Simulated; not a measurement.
Timings for C4B: PBE, PBE0 and more

C4B has 5 atoms, and is taken here with a charge of +1 and with spin multiplicity 1. A run at the PBE0-D4/def2-TZVP level (155 basis functions) needed 3.8 s, on 4 threads of an Intel Xeon Platinum 8259CL (Cascade Lake), building on an earlier run. Every run below took under ten seconds.

Neighbour distances: C–C 1.28 to 1.30 Å, B–C 1.38 Å. Single points, run with an electronic-structure code. Settings: def2-TZVP (155 functions); no search from other starts; started from an earlier run. Each run used 4 threads of an Intel Xeon Platinum 8259CL (Cascade Lake).

Method     Energy (hartree)  HOMO–LUMO gap (eV)  Wall time
PBE-D4     −176.38357        –                   4.2 s
r²SCAN-D4  −176.48616        –                   8.5 s
PBE0-D4    −176.34980        1.17                3.8 s

No ratio to PBE-D4 is drawn for r²SCAN-D4 or PBE0-D4, because of a start from an earlier run.

The PBE0-D4 run was launched with:
    dft run in.yaml --threads 4 --pin off --events-out ev --progress --plain --max-ram 3916MiB

Times are wall-clock times, each measured once on a host shared with other jobs, which makes it rough. The times of the program are those of a development build of December 2026. Results belong to these settings; their convergence is not shown here.
